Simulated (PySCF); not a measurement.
# C7H7F3 at 2 levels of theory: results, times and hardware

C7H7F3 (SMILES C#CC(F)C(CF)C(=C)F) has 17 atoms, and is taken here as neutral and with spin multiplicity 1. An NMR calculation at the PBE0/pcSseg-1 level (205 basis functions) finished in 33 s in PySCF, on 1 thread of an Intel Xeon Platinum 8488C (Sapphire Rapids).

Neighbour distances: C–F 1.35 to 1.38 Å, C–C 1.21 to 1.53 Å, C–H 1.07 to 1.11 Å. NMR calculation, computed with PySCF 2.14.0 (with in-house routines). Settings: pcSseg-1 (205 functions); density fitting. PBE0 took 33 s on 1 thread of an Intel Xeon Platinum 8488C (Sapphire Rapids). Result: mean C shielding 91.7 ppm, mean H shielding 26.80 ppm, HOMO–LUMO gap 7.52 eV.

The geometry is the same as above. Single point, computed with PySCF 2.14.0 (with in-house routines). Settings: ma-def2-SVP (215 functions); density fitting. ωB97X-D3(BJ) took 18 s on 1 thread of an Intel Xeon Platinum 8488C (Sapphire Rapids). Result: energy −570.12578 hartree, HOMO–LUMO gap 11.54 eV, dipole 1.71 D.

Each time is the wall time of a single run on a host shared with other jobs, which makes it rough. The results hold for the settings shown, and need not be converged.
